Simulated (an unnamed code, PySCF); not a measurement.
# Timings for C5H3FOS: KT3, PBE0 and more

C5H3FOS (SMILES Fc1cc(=S)cco1) has 11 atoms, and is taken here as neutral and with spin multiplicity 1. An NMR calculation at the PBE0/pcSseg-1 level (158 basis functions) needed 26 s in PySCF, on 1 thread of an Intel Xeon at 2.6 GHz.

Neighbour distances include: C–S 1.64 Å, C–F 1.33 Å, C–O 1.34 to 1.35 Å, C–C 1.34 to 1.44 Å. NMR calculations, run with PySCF 2.14.0 (with in-house routines). Settings: pcSseg-1 (158 functions); density fitting. Each one ran with 1 thread of an Intel Xeon at 2.6 GHz.
- KT3: 26 s; mean C shielding 40.9 ppm, mean H shielding 24.99 ppm, HOMO–LUMO gap 2.13 eV
- PBE0 (also field gradients, a triplet excitation and fields on a grid): 26 s; mean C shielding 30.4 ppm, mean H shielding 24.64 ppm, HOMO–LUMO gap 3.99 eV

No cost ratio is given, since the runs differ in settings.

Neighbour distances include: C–S 1.64 Å, C–F 1.33 Å, C–O 1.34 to 1.35 Å, C–C 1.34 to 1.44 Å. Single point, computed with the unnamed code. Settings: def2-SVP (131 functions); no search from other starts. r²SCAN-D4 result: energy −764.94698 hartree.

The r²SCAN-D4/def2-SVP run was launched with `dft run input.yaml --threads 4 --pin off --max-ram 7830MiB --events-out events.jsonl --progress --plain --runs-dir runs`.

Times are wall-clock times, each measured once on a shared host, where other jobs can slow it. The unnamed code was a development build of December 2026. The results hold for the settings shown, and need not be converged.
